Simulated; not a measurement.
# What LDA and CCSD(T) cost for CH5GaS2

CH5GaS2 (SMILES [CH3][Ga]([SH])[SH]) has 9 atoms, and is taken here as neutral and with spin multiplicity 1. A run at the CCSD(T)/def2-TZVPP level (233 basis functions) took 74 s, on 4 threads of an Intel Xeon Platinum 8175M (Skylake). Every run below took under five minutes.

Neighbour distances: Ga–S 2.20 to 2.21 Å, Ga–C 1.96 Å, S–H 1.34 Å, C–H 1.09 Å. Single points, computed with an electronic-structure code. Each one ran with 4 threads of an Intel Xeon Platinum 8175M (Skylake).

| Method | Basis | Energy (hartree) | Correlation energy (hartree) | HOMO–LUMO gap (eV) | Dipole (D) | Wall time | Notes |
| --- | --- | --- | --- | --- | --- | --- | --- |
| LDA | def2-TZVPP (233 functions) | −2756.31668 | – | 4.55 | – | 1.4 s |  |
| BLYP-D4 | def2-TZVPP (233 functions) | −2762.53425 | – | 4.60 | – | 2.0 s |  |
| B97M-V | def2-TZVPP (233 functions) | −2761.91221 | – | 5.16 | – | 7.5 s |  |
| r²SCAN-D4 | def2-TZVPP (233 functions) | −2762.39629 | – | 5.20 | 1.88 | 4.4 s | also forces |
| CAM-B3LYP-D4 | def2-TZVPP (233 functions) | −2762.60216 | – | 8.86 | – | 4.2 s |  |
| HSE06-D4 | def2-TZVPP (233 functions) | −2761.89077 | – | 5.88 | – | 3.9 s |  |
| PBE0-D4 | def2-TZVPP (233 functions) | −2761.90906 | – | 6.65 | – | 3.4 s |  |
| PBE-QIDH | def2-TZVPP (233 functions) | −2761.39061 | – | – | – | 5.5 s | 20 frozen orbitals |
| MP2 | def2-QZVPP (436 functions) | −2760.33765 | −1.05140 | – | – | 20 s | 20 frozen orbitals |
| RPA@PBE | def2-TZVPP (233 functions) | −2760.41598 | −1.25891 | – | – | 3.9 s | 20 frozen orbitals |
| CCSD(T) | def2-TZVPP (233 functions) | −2760.06201 | −0.83982 | – | – | 74 s | 20 frozen orbitals |

On like hardware and at like settings, PBE-QIDH/def2-TZVPP took about 3.8 times as long as LDA/def2-TZVPP, RPA@PBE/def2-TZVPP about 2.7 times and CCSD(T)/def2-TZVPP about 51 times. No ratio to LDA/def2-TZVPP is drawn for r²SCAN-D4/def2-TZVPP or MP2/def2-QZVPP, since the runs differ in settings.

The CCSD(T)/def2-TZVPP run was launched with `dft run in.yaml --threads 4 --pin off --events-out ev --progress --plain --max-ram 10444MiB`.

Times are wall-clock times, each measured once on a host shared with other jobs, which makes it rough. The program was a development build of December 2026, and later builds may differ in speed. Unless noted, its times include a search for a lower state from other starts. The results hold for the settings shown, and need not be converged.
